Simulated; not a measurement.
# What r²SCAN and CCSD(T) cost for SiSbNH4

SiSbNH4 (SMILES [NH]1[SiH2][SbH]1) has 7 atoms, and is taken here as neutral and with spin multiplicity 1. A run at the CCSD(T)/def2-TZVP level (142 basis functions) finished in 1.7 min, on 1 thread of an AMD EPYC (Zen 3). Every run below took under five minutes.

Neighbour distances include: Si–Sb 2.52 Å, Sb–N 2.13 Å, Si–N 1.71 Å, Sb–H 1.72 Å. Single points, run with an electronic-structure code. Each run used 1 thread of an AMD EPYC (Zen 3).
- r²SCAN-D4 (def2-SVP, 78 functions; no search from other starts; core potential): 5.1 s; energy −586.77292 hartree
- HF (STO-3G, 45 functions): 2.2 s; energy −6592.99246 hartree

No cost ratio is given, since the runs differ in settings. A busy host probably lengthened the run of HF/STO-3G.

Another geometry was used too. Neighbour distances include: Si–Sb 2.52 Å, Sb–N 2.18 Å, Si–N 1.73 Å, Sb–H 1.72 Å. Single point, computed with an electronic-structure code. Settings: def2-TZVP (142 functions); core potential. CCSD(T) (10 frozen orbitals) took 1.7 min on 1 thread of an AMD EPYC (Zen 3). Result: energy −585.69498 hartree, correlation energy −0.71563 hartree.

The CCSD(T)/def2-TZVP run was launched with `dft run input.yaml --threads 1 --pin off --max-ram 2610MiB --events-out events.jsonl --progress --plain --runs-dir runs`.

Each time is the wall time of a single run on a shared host, where other jobs can slow it. The program was a development build of December 2026, and later builds may differ in speed. Unless noted, its times include a search for a lower state from other starts. Results belong to these settings; their convergence is not shown here.
